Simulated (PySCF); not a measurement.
# What PBE and PBE0 cost for C9H6

C9H6 (SMILES C#CC#CC=C(C)C#C) has 15 atoms, and is taken here as neutral and with spin multiplicity 1. An NMR calculation at the PBE0/pcSseg-1 level (183 basis functions) needed 32 s in PySCF, on 1 thread of an AMD EPYC 7B13 (Zen 3). Every run below took under a minute.

Neighbour distances: C–C 1.20 to 1.50 Å, C–H 1.05 to 1.09 Å. NMR calculations, computed with PySCF 2.14.0 (with in-house routines). Settings: pcSseg-1 (183 functions); density fitting. Each run used 1 thread of an AMD EPYC 7B13 (Zen 3).

| Method | Mean C shielding (ppm) | Mean H shielding (ppm) | HOMO–LUMO gap (eV) | Wall time | Notes |
| --- | --- | --- | --- | --- | --- |
| PBE | 93.4 | 28.68 | 2.90 | 23 s |  |
| PBE0 | 97.2 | 28.74 | 4.58 | 32 s | also field gradients, a triplet excitation and fields on a grid |

No ratio is drawn from the two times, since the runs differ in settings.

Times are wall-clock times, each measured once on a host shared with other jobs, which makes it rough. The results hold for the settings shown, and need not be converged.
